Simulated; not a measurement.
C5H7ClOSi: results and run times by method

C5H7ClOSi (SMILES C#CC1CCO[SiH]1Cl) has 15 atoms, and is taken here as neutral and with spin multiplicity 1. A run at the CCSD(T)/def2-SVP level (155 basis functions) took 60 s, on 2 threads of an Intel Xeon at 2.7 GHz. Every run below took under five minutes.

Neighbour distances include: Si–Cl 2.08 Å, Si–O 1.68 Å, Si–C 1.92 Å, C–O 1.44 Å. Single points, computed with an electronic-structure code. Each one ran with 2 threads of an Intel Xeon at 2.7 GHz.

Method   Basis                       Energy (hartree)  Correlation energy (hartree)  Wall time  Notes
MP2      def2-TZVPP (368 functions)  −1018.21062       −1.34210                      24 s       16 frozen orbitals
CCSD(T)  def2-SVP (155 functions)    −1017.46968       −1.17220                      60 s       16 frozen orbitals

No cost ratio is given, since the runs differ in settings.

Another geometry was used too. Neighbour distances include: Si–Cl 2.00 Å, Si–O 1.63 Å, Si–C 1.92 Å, C–O 1.41 Å. Single point, computed with an electronic-structure code. Settings: def2-SVP (155 functions); no search from other starts. r²SCAN-D4 took 3.3 s on 2 threads of an Intel Xeon at 2.7 GHz. Result: energy −1019.03173 hartree.

The CCSD(T)/def2-SVP run was launched with:
    dft run input.yaml --threads 2 --pin off --max-ram 5220MiB --events-out events.jsonl --progress --plain --runs-dir runs

Each time is the wall time of a single run on a shared host, where other jobs can slow it. The times of the program are those of a development build of December 2026. Unless noted, its times include a search for a lower state from other starts. Results belong to these settings; their convergence is not shown here.
